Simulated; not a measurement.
# B2Si3H10 at 2 levels of theory: results, times and hardware

B2Si3H10 (SMILES B[SiH](B)[SiH2][SiH3]) has 15 atoms, and is taken here as neutral and with spin multiplicity 1. A run at the r²SCAN-D4/def2-SVP level (132 basis functions) needed 2.5 s, on 2 threads of an Intel Xeon Platinum 8488C (Sapphire Rapids). Every run below took under ten seconds.

Neighbour distances: Si–Si 2.31 to 2.38 Å, B–Si 1.94 Å, Si–H 1.46 to 1.49 Å, B–H 1.17 Å. Single points, computed with an electronic-structure code. Each one ran with 2 threads of an Intel Xeon Platinum 8488C (Sapphire Rapids).
- r²SCAN-D4 (def2-SVP, 132 functions; no search from other starts): 2.5 s; energy −923.66644 hartree, HOMO–LUMO gap 3.98 eV
- HF (STO-3G, 47 functions): 0.28 s; energy −911.35667 hartree

No cost ratio is given, since the runs differ in settings.

The r²SCAN-D4/def2-SVP run was launched with `dft run input.yaml --threads 2 --pin off --max-ram 5220MiB --events-out events.jsonl --progress --plain --runs-dir runs`.

Each time is the wall time of a single run on a host shared with other jobs, which makes it rough. The times of the program are those of a development build of December 2026. Unless noted, its times include a search for a lower state from other starts. Results belong to these settings; their convergence is not shown here.
